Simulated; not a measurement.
# Timings for C3H2Li2: HF and r²SCAN

C3H2Li2 (SMILES [CH2][C][C]1[Li][Li]1) has 7 atoms, and is taken here as neutral and with spin multiplicity 3, which need not be its ground state. A run at the r²SCAN-D4/def2-SVP level (70 basis functions) took 2.0 s, on 1 thread of an Intel Xeon 6975P-C (Granite Rapids). Every run below took under ten seconds.

Neighbour distances: C–C 1.25 to 1.36 Å, Li–C 2.07 to 2.13 Å, Li–Li 2.33 Å, C–H 1.08 Å. Single points, computed with an electronic-structure code. Settings: unrestricted. Each run used 1 thread of an Intel Xeon 6975P-C (Granite Rapids).

| Method | Basis | Energy (hartree) | Wall time | Notes |
| --- | --- | --- | --- | --- |
| r²SCAN-D4 | def2-SVP (70 functions) | −130.27425 | 2.0 s | no search from other starts |
| HF | STO-3G (27 functions) | −127.94989 | 0.18 s |  |

No cost ratio is given, since the runs differ in settings. ⟨S²⟩ of the unrestricted determinant reaches 2.28, against 2.00 for a pure spin state.

The r²SCAN-D4/def2-SVP run was launched with `dft run input.yaml --threads 1 --pin off --max-ram 2610MiB --events-out events.jsonl --progress --plain --runs-dir runs`.

Times are wall-clock times, each measured once on a host shared with other jobs, which makes it rough. The times of the program are those of a development build of December 2026. Unless noted, its times include a search for a lower state from other starts. Results belong to these settings; their convergence is not shown here.
